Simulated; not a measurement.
# C2H10NSi: results and run times by method

C2H10NSi has 14 atoms, and is taken here with a charge of +1 and with spin multiplicity 1. A run at the r²SCAN-D4/def2-SVP level (110 basis functions) finished in 1.8 s, on 2 threads of an Arm Neoverse V2.

Neighbour distances include: Si–N 1.96 Å, Si–C 1.87 Å, C–C 1.33 Å, Si–H 1.46 Å. No bond of normal length joins C2H8NSi, H and H, which come within 0.79 Å. Single points, run with an electronic-structure code. Hardware for each run: 2 threads of an Arm Neoverse V2.
- r²SCAN-D4 (def2-SVP, 110 functions; no search from other starts): 1.8 s; energy −425.88533 hartree
- HF (STO-3G, 34 functions): 0.12 s; energy −419.76491 hartree

No cost ratio is given, since the runs differ in settings.

The r²SCAN-D4/def2-SVP run was launched with `dft run input.yaml --threads 2 --pin off --max-ram 4350MiB --events-out events.jsonl --progress --plain --runs-dir runs`.

Times are wall-clock times, each measured once on a host shared with other jobs, which makes it rough. The times of the program are those of a development build of December 2026. Unless noted, its times include a search for a lower state from other starts. The results hold for the settings shown, and need not be converged.
